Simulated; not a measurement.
# C4H5ClN2Si at 3 levels of theory: results, times and hardware

C4H5ClN2Si (SMILES [SiH3]c1ncncc1Cl) has 13 atoms, and is taken here as neutral and with spin multiplicity 1. A run at the CCSD(T)/def2-SVP level (145 basis functions) finished in 73 s, on 2 threads of an Arm Neoverse V1. Every run below took under five minutes.

Neighbour distances include: C–Cl 1.73 Å, Si–C 1.90 Å, C–N 1.33 to 1.34 Å, C–C 1.39 to 1.40 Å. Single points, computed with an electronic-structure code. Hardware for each run: 2 threads of an Arm Neoverse V1.
- MP2 (def2-TZVPP, 340 functions; 16 frozen orbitals): 27 s; energy −1013.13576 hartree, correlation energy −1.32265 hartree
- CCSD(T) (def2-SVP, 145 functions; 16 frozen orbitals): 73 s; energy −1012.41492 hartree, correlation energy −1.15850 hartree

No cost ratio is given, since the runs differ in settings.

Another geometry was used too. Neighbour distances include: C–Cl 1.72 Å, Si–C 1.90 Å, C–N 1.32 to 1.33 Å, C–C 1.39 Å. Single point, computed with an electronic-structure code. Settings: def2-SVP (145 functions); no search from other starts. r²SCAN-D4 took 6.0 s on 2 threads of an Arm Neoverse V1. Result: energy −1013.97601 hartree, HOMO–LUMO gap 3.61 eV.

The CCSD(T)/def2-SVP run was launched with `dft run input.yaml --threads 2 --pin off --max-ram 5220MiB --events-out events.jsonl --progress --plain --runs-dir runs`.

Each time is the wall time of a single run on a shared host, where other jobs can slow it. The program was a development build of December 2026, and later builds may differ in speed. Unless noted, its times include a search for a lower state from other starts. Results belong to these settings; their convergence is not shown here.
